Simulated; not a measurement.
# What LDA and CCSD(T) cost for CH7ClOSi2

CH7ClOSi2 (SMILES OC(Cl)[SiH2][SiH3]) has 12 atoms, and is taken here as neutral and with spin multiplicity 1. A run at the CCSD(T)/def2-TZVPP level (286 basis functions) needed 4.5 min, on 4 threads of an Arm Neoverse V1. Every run below took under five minutes.

Neighbour distances include: Si–Si 2.34 Å, C–Cl 1.83 Å, Si–C 1.91 Å, C–O 1.38 Å. Single points, run with an electronic-structure code. Hardware for each run: 4 threads of an Arm Neoverse V1.

| Method | Basis | Energy (hartree) | Correlation energy (hartree) | HOMO–LUMO gap (eV) | Dipole (D) | Wall time | Notes |
| --- | --- | --- | --- | --- | --- | --- | --- |
| LDA | def2-TZVPP (286 functions) | −1152.04300 | – | 5.59 | – | 2.0 s |  |
| revPBE-D4 | def2-TZVPP (286 functions) | −1156.58087 | – | 5.73 | – | 3.0 s |  |
| B97M-V | def2-TZVPP (286 functions) | −1156.50068 | – | 6.22 | – | 13 s |  |
| r²SCAN-D4 | def2-TZVPP (286 functions) | −1156.64857 | – | 6.23 | 1.75 | 7.5 s | also forces |
| BHLYP-D4 | def2-TZVPP (286 functions) | −1156.74024 | – | 10.07 | – | 5.5 s |  |
| HSE06-D4 | def2-TZVPP (286 functions) | −1156.24794 | – | 7.15 | – | 5.5 s |  |
| PBE0-D4 | def2-TZVPP (286 functions) | −1156.27557 | – | 7.93 | – | 5.0 s |  |
| PBE-QIDH | def2-TZVPP (286 functions) | −1155.99516 | – | – | – | 8.5 s | 17 frozen orbitals |
| MP2 | def2-QZVPP (534 functions) | −1155.19500 | −0.92296 | – | – | 31 s | 17 frozen orbitals |
| RPA@PBE | def2-TZVPP (286 functions) | −1155.63404 | −1.46975 | – | – | 7.0 s | 17 frozen orbitals |
| CCSD(T) | def2-TZVPP (286 functions) | −1155.19200 | −0.95594 | – | – | 4.5 min | 17 frozen orbitals |

On like hardware and at like settings, PBE-QIDH/def2-TZVPP took about 4.2 times as long as LDA/def2-TZVPP, RPA@PBE/def2-TZVPP about 3.5 times and CCSD(T)/def2-TZVPP about 130 times. No ratio to LDA/def2-TZVPP is drawn for r²SCAN-D4/def2-TZVPP or MP2/def2-QZVPP, since the runs differ in settings.

The CCSD(T)/def2-TZVPP run was launched with `dft run in.yaml --threads 4 --pin off --events-out ev --progress --plain --max-ram 10444MiB`.

Each time is the wall time of a single run on a host shared with other jobs, which makes it rough. The program was a development build of December 2026, and later builds may differ in speed. Unless noted, its times include a search for a lower state from other starts. The results hold for the settings shown, and need not be converged.
